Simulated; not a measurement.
# PbH2O2 at 6 levels of theory: results, times and hardware

PbH2O2 has 5 atoms, and is taken here as neutral and with spin multiplicity 1. A run at the CCSD(T)/def2-TZVPP level (140 basis functions) took 14 s, on 4 threads of an Arm Neoverse V1, building on an earlier run. Every run below took under a minute.

Neighbour distances: Pb–O 1.93 to 2.61 Å, O–H 0.96 to 1.00 Å. Single points, run with an electronic-structure code. Settings: no search from other starts; core potential; started from an earlier run. Each one ran with 4 threads of an Arm Neoverse V1.

| Method | Basis | Energy (hartree) | Correlation energy (hartree) | HOMO–LUMO gap (eV) | Dipole (D) | Wall time | Notes |
| --- | --- | --- | --- | --- | --- | --- | --- |
| PBE-D4 | def2-TZVP (124 functions) | −344.47956 | – | 3.06 | 3.57 | 0.80 s | also forces |
| r²SCAN-D4 | def2-TZVP (124 functions) | −344.61080 | – | 3.40 | – | 1.4 s |  |
| BHLYP-D4 | def2-TZVP (124 functions) | −344.38383 | – | 6.81 | – | 0.90 s |  |
| PBE0-D4 | def2-TZVP (124 functions) | −344.42819 | – | 5.04 | – | 1.1 s |  |
| r²SCANh-D4 | def2-TZVP (124 functions) | −344.57191 | – | 4.16 | – | 1.6 s |  |
| CCSD(T) | def2-TZVPP (140 functions) | −343.67659 | −0.91733 | – | – | 14 s | 6 frozen orbitals |

No ratio to PBE-D4/def2-TZVP is drawn for the higher levels, since the runs differ in settings.

The CCSD(T)/def2-TZVPP run was launched with `dft run in.yaml --threads 4 --pin off --events-out ev --progress --plain --max-ram 3916MiB`.

Times are wall-clock times, each measured once on a shared host, where other jobs can slow it. The program was a development build of December 2026, and later builds may differ in speed. The results hold for the settings shown, and need not be converged.
